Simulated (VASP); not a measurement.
# How long does r²SCAN take for AcZn?

The system is a crystal of composition AcZn. A run at the r²SCAN level (2 atoms, 10×10×10 k mesh) took 8.2 min in VASP, with 1 MPI rank on an Intel Xeon.

Cell: 2 atoms, space group Pm-3m, edges of 3.838 Å, angles of 90°, 28.27 Å³ per atom. Single point with fields on a grid, run with VASP 6.6.1. Settings: plane waves to 500 eV with PAW (Ac, Zn); an 8×8×8 k mesh; no spin polarisation. PBEsol took 18 s with 1 MPI rank on an Intel Xeon Platinum 8488C (Sapphire Rapids). Result: no gap, pressure 0.0 GPa.

Another cell: 2 atoms, space group Cmmm, edges of 3.904 Å, angles of 88.9°, 90° and 90°, 29.75 Å³ per atom. Single point with forces, stress and fields on a grid, run with VASP 6.6.1. Settings: plane waves to 800 eV with PAW (Ac, Zn); a 10×10×10 k mesh; no spin polarisation. r²SCAN took 8.2 min with 1 MPI rank on an Intel Xeon. Result: no gap, pressure 0.1 GPa.

The time of r²SCAN includes a first step with PBE, which took 2.1 min.

Each step of the r²SCAN run was launched with `mpirun -np 1 vasp_std > vasp.out`.

Times are wall-clock times, each measured once on a shared host, where other jobs can slow it. Results belong to these settings; their convergence is not shown here.
